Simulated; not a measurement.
# What HF and r²SCAN cost for BSiNH3BrCl

BSiNH3BrCl (SMILES Cl[SiH]=[NH+]BBr) has 8 atoms, and is taken here with a charge of +1 and with spin multiplicity 1. A run at the r²SCAN-D4/def2-SVP level (111 basis functions) needed 1.1 s, on 2 threads of an Intel Xeon 6975P-C (Granite Rapids). Every run below took under ten seconds.

Neighbour distances include: B–Br 1.84 Å, Si–Cl 1.93 Å, Si–N 1.69 Å, B–N 1.46 Å. Single points, computed with an electronic-structure code. Hardware for each run: 2 threads of an Intel Xeon 6975P-C (Granite Rapids).
- r²SCAN-D4 (def2-SVP, 111 functions; no search from other starts): 1.1 s; energy −3404.37063 hartree, HOMO–LUMO gap 2.86 eV
- HF (STO-3G, 49 functions): 0.18 s; energy −3364.64008 hartree

No ratio is drawn from the two times, since the runs differ in settings.

The r²SCAN-D4/def2-SVP run was launched with `dft run input.yaml --threads 2 --pin off --max-ram 4350MiB --events-out events.jsonl --progress --plain --runs-dir runs`.

Each time is the wall time of a single run on a host shared with other jobs, which makes it rough. The times of the program are those of a development build of December 2026. Unless noted, its times include a search for a lower state from other starts. Results belong to these settings; their convergence is not shown here.
